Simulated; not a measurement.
Al2O3 at 2 levels of theory: results, times and hardware

The system is a periodic cell of composition Al2O3. A run at the r²SCAN level (25 atoms, 5×5×3 k mesh) finished in 4.3 min, on 1 thread of an Arm Neoverse V2. Every run below took under five minutes.

Cell: 25 atoms, space group P1, edges of 5.547, 5.557 and 9.242 Å, angles of 79.2°, 81.2° and 60.2°, 9.68 Å³ per atom. Single points with forces, stress, populations and field gradients, computed with an electronic-structure code. Settings: a 5×5×3 k mesh; no spin polarisation. Each one ran with 1 thread of an Arm Neoverse V2.

Method  Basis        Gap (eV)  Pressure (GPa)  Largest force (eV/Å)  Wall time
PBE     PAW, 420 eV  4.35      6.9             0.247                 2.3 min
r²SCAN  PAW, 500 eV  5.01      0.6             0.049                 4.3 min

No cost ratio is given, since the runs differ in settings.

The r²SCAN run was launched with:
    dft run input.yaml --threads 1 --pin off --max-ram 2560MiB --backend cpu --events-out ev --progress --plain --runs-dir out

Each time is the wall time of a single run on a host shared with other jobs, which makes it rough. The times of the program are those of a development build of December 2026. Gaps are read on the k mesh, which can miss the band edges. The results hold for the settings shown, and need not be converged.
